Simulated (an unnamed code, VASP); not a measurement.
# Timings for PbTe2: r²SCAN

The system is a crystal of composition PbTe2. A relaxation of cell and atoms at the r²SCAN+rVV10 level (6 atoms, 8×8×8 k mesh) finished in 3.9 min in the unnamed code, on 2 threads of an Arm Neoverse V2.

Starting cell: 6 atoms, space group I4_1/amd, edges of 12.745 Å, angles of 160.1°, 160.1° and 28.3°, 40.12 Å³ per atom. Relaxation of cell and atoms, computed with the unnamed code. Settings: plane waves to 500 eV with PAW; an 8×8×8 k mesh; no spin polarisation. r²SCAN+rVV10 took 3.9 min on 2 threads of an Arm Neoverse V2. Result: relaxed volume 40.24 Å³/atom, no gap.

The cell is the same as at the start above. Single point with forces and stress, run with VASP 6.6.1. Settings: plane waves to 500 eV with PAW (Pb_d, Te); a 6×6×6 k mesh; no spin polarisation; PBEsol. Result: no gap, pressure 0.0 GPa.

The r²SCAN+rVV10 run was launched with `dft run input.yaml --threads 2 --pin off --max-ram 2211MiB --backend cpu --events-out ev --progress --plain --runs-dir out`.

Times are wall-clock times, each measured once on a shared host, where other jobs can slow it. The times of the unnamed code are those of a development build of December 2026. The results hold for the settings shown, and need not be converged.
